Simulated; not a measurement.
Timings for MoH2O2Cl4: PBE, RPA@PBE and more

MoH2O2Cl4 has 9 atoms, and is taken here with a charge of −1 and with spin multiplicity 2. A run at the RPA@PBE/def2-TZVPD level (322 basis functions) finished in 34 s, on 4 threads of an Arm Neoverse V1, building on an earlier run. Every run below took under a minute.

Neighbour distances: Mo–Cl 2.37 to 2.43 Å, Mo–O 1.66 to 2.51 Å, O–H 0.97 Å. Single points, computed with an electronic-structure code. Settings: unrestricted; no search from other starts. Each run used 4 threads of an Arm Neoverse V1.

Method      Basis                       Energy (hartree)  Correlation energy (hartree)  Wall time  Notes
PBE-D4      def2-TZVPD (322 functions)  −2060.32197       –                             16 s       core potential; started from an earlier run
r²SCAN-D4   def2-TZVPD (322 functions)  −2061.03504       –                             37 s       core potential; started from an earlier run; also forces
HF          STO-3G (75 functions)       −5903.50837       –                             3.2 s
PBE0-D4     def2-TZVPD (322 functions)  −2060.39991       –                             32 s       core potential; started from an earlier run
r²SCAN0-D4  def2-TZVPD (322 functions)  −2060.92355       –                             48 s       core potential; started from an earlier run
B2PLYP      def2-TZVPD (322 functions)  −2060.45268       –                             44 s       22 frozen orbitals; core potential; started from an earlier run
MP2         def2-TZVPD (322 functions)  −2058.60195       −1.75355                      44 s       22 frozen orbitals; core potential; started from an earlier run
RPA@PBE     def2-TZVPD (322 functions)  −2059.37080       −2.64830                      34 s       22 frozen orbitals; core potential; started from an earlier run

No ratio to PBE-D4/def2-TZVPD is drawn for the higher levels, because of different settings or a start from an earlier run. ⟨S²⟩ of the unrestricted determinant reaches 1.34, against 0.75 for a pure spin state.

The RPA@PBE/def2-TZVPD run was launched with:
    dft run in.yaml --threads 4 --pin off --events-out ev --progress --plain --max-ram 4787MiB

Each time is the wall time of a single run on a shared host, where other jobs can slow it. The program was a development build of December 2026, and later builds may differ in speed. Results belong to these settings; their convergence is not shown here.
